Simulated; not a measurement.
# What PBE and r²SCAN cost for HfZr2Se6

The system is a crystal of composition HfZr2Se6. A run at the r²SCAN level (9 atoms, 12×12×2 k mesh) took 2.7 min, on 4 threads of an Intel Xeon Platinum 8259CL (Cascade Lake). Every run below took under five minutes.

Cell: 9 atoms, space group P-3m1, edges of 3.790, 3.790 and 20.816 Å, angles of 90°, 90° and 120°, 28.77 Å³ per atom. Single points with forces and stress, run with an electronic-structure code. Settings: no spin polarisation. Each run used 4 threads of an Intel Xeon Platinum 8259CL (Cascade Lake).
- PBE (plane waves to 420 eV with PAW; 6×6×1 mesh): 6.4 s; gap 0.42 eV, pressure 0.1 GPa, largest force 0.015 eV/Å
- PBEsol (plane waves to 420 eV with PAW; 12×12×2 mesh; also bands on a path, DOS, Bader charges, populations and fields on a grid): 1.9 min; gap 0.36 eV, pressure −2.6 GPa, largest force 0.285 eV/Å
- r²SCAN (plane waves to 500 eV with PAW; 12×12×2 mesh; also bands on a path, DOS, Bader charges, populations and fields on a grid): 2.7 min; gap 0.73 eV, pressure −0.7 GPa, largest force 0.211 eV/Å

No ratio to PBE is drawn for r²SCAN, since the runs differ in settings.

The r²SCAN run was launched with `dft run input.yaml --threads 4 --pin off --max-ram 8192MiB --backend cpu --events-out ev --progress --plain --runs-dir out`.

Times are wall-clock times, each measured once on a shared host, where other jobs can slow it. The times of the program are those of a development build of December 2026. Gaps are read on the k mesh, which can miss the band edges. The results hold for the settings shown, and need not be converged.
